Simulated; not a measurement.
# LuNi at 2 levels of theory: results, times and hardware

The system is a crystal of composition LuNi. A run at the r²SCAN level (2 atoms, 10×10×10 k mesh) needed 36 s, on 2 threads of an Arm Neoverse V1.

Cell: 2 atoms, space group Pm-3m, edges of 3.305 Å, angles of 90°, 18.06 Å³ per atom. Single points with forces and stress, computed with an electronic-structure code. Settings: a 10×10×10 k mesh. Each run used 2 threads of an Arm Neoverse V1.

| Method | Basis | Gap (eV) | Pressure (GPa) | Wall time | Notes |
| --- | --- | --- | --- | --- | --- |
| PBE | PAW, 420 eV | none | 0.0 | 1.9 s | no spin polarisation |
| r²SCAN | PAW, 500 eV | none | −2.9 | 36 s | spin-polarised; also populations and fields on a grid |

No ratio is drawn from the two times, since the runs differ in settings.

The r²SCAN run was launched with `dft run input.yaml --threads 2 --pin off --max-ram 2662MiB --backend cpu --events-out ev --progress --plain --runs-dir out`.

Times are wall-clock times, each measured once on a shared host, where other jobs can slow it. The program was a development build of December 2026, and later builds may differ in speed. With spin, its times can include a search for a lower state. Some runs may not have reached the lowest state. Results belong to these settings; their convergence is not shown here.
